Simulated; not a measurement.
# C2H5B2InS at 11 levels of theory: results, times and hardware

C2H5B2InS (SMILES BC#[C][In]([BH2])[SH]) has 11 atoms, and is taken here as neutral and with spin multiplicity 1. A run at the CCSD(T)/def2-SVP level (125 basis functions) finished in 12 s, on 4 threads of an Arm Neoverse V2. Every run below took under a minute.

Neighbour distances include: In–S 2.39 Å, In–C 2.09 Å, In–B 2.23 Å, C–C 1.22 Å. Single points, run with an electronic-structure code. Settings: core potential. Each one ran with 4 threads of an Arm Neoverse V2.

| Method | Basis | Energy (hartree) | Correlation energy (hartree) | HOMO–LUMO gap (eV) | Dipole (D) | Wall time | Notes |
| --- | --- | --- | --- | --- | --- | --- | --- |
| LDA | def2-TZVPP (286 functions) | −714.20847 | – | 2.21 | – | 1.6 s |  |
| revPBE-D4 | def2-TZVPP (286 functions) | −717.18681 | – | 2.42 | – | 2.5 s |  |
| B97M-V | def2-TZVPP (286 functions) | −717.14998 | – | 2.93 | – | 12 s |  |
| r²SCAN-D4 | def2-TZVPP (286 functions) | −717.18301 | – | 2.94 | 2.01 | 6.0 s | also forces |
| HSE06-D4 | def2-TZVPP (286 functions) | −716.89763 | – | 3.70 | – | 4.1 s |  |
| PBE0-D4 | def2-TZVPP (286 functions) | −716.91510 | – | 4.48 | – | 3.7 s |  |
| r²SCANh-D4 | def2-TZVPP (286 functions) | −717.16239 | – | 3.70 | – | 6.5 s |  |
| B2PLYP | def2-TZVPP (286 functions) | −716.76362 | – | – | – | 8.0 s | 13 frozen orbitals |
| MP2 | def2-TZVPP (286 functions) | −715.70385 | −0.94618 | – | – | 4.8 s | 13 frozen orbitals |
| RPA@PBE | def2-TZVPP (286 functions) | −716.23108 | −1.54713 | – | – | 8.5 s | 13 frozen orbitals |
| CCSD(T) | def2-SVP (125 functions) | −715.16940 | −0.70137 | – | – | 12 s | 13 frozen orbitals |

With matching settings and hardware, B2PLYP/def2-TZVPP took about 5.2 times as long as LDA/def2-TZVPP, MP2/def2-TZVPP about 3.1 times and RPA@PBE/def2-TZVPP about 5.5 times. No ratio to LDA/def2-TZVPP is drawn for r²SCAN-D4/def2-TZVPP or CCSD(T)/def2-SVP, since the runs differ in settings.

The CCSD(T)/def2-SVP run was launched with `dft run in.yaml --threads 4 --pin off --events-out ev --progress --plain --max-ram 10444MiB`.

Each time is the wall time of a single run on a host shared with other jobs, which makes it rough. The times of the program are those of a development build of December 2026. Unless noted, its times include a search for a lower state from other starts. The results hold for the settings shown, and need not be converged.
